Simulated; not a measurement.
The cost of calculations on SiSe

The system is a crystal of composition SiSe. A relaxation of cell and atoms at the r²SCAN level (2 atoms, 6×6×6 k mesh) finished in 20 s, on 1 thread of an Arm Neoverse V2.

Starting cell: 2 atoms, space group F-43m, edges of 4.016 Å, angles of 60°, 22.91 Å³ per atom. Relaxations of cell and atoms, run with an electronic-structure code. Settings: a 6×6×6 k mesh; no spin polarisation.

Method  Basis        Relaxed volume (Å³/atom)  Gap (eV)  Wall time  Hardware
PBE     PAW, 420 eV  29.04                     none      4.5 s      1 thread, Intel Xeon 6975P-C (Granite Rapids)
r²SCAN  PAW, 500 eV  28.70                     none      20 s       1 thread, Arm Neoverse V2

No cost ratio is given, since the runs differ in hardware and settings.

The r²SCAN run was launched with:
    dft run input.yaml --threads 1 --pin off --max-ram 2560MiB --backend cpu --events-out ev --progress --plain --runs-dir out

Times are wall-clock times, each measured once on a shared host, where other jobs can slow it. The program was a development build of December 2026, and later builds may differ in speed. Results belong to these settings; their convergence is not shown here.
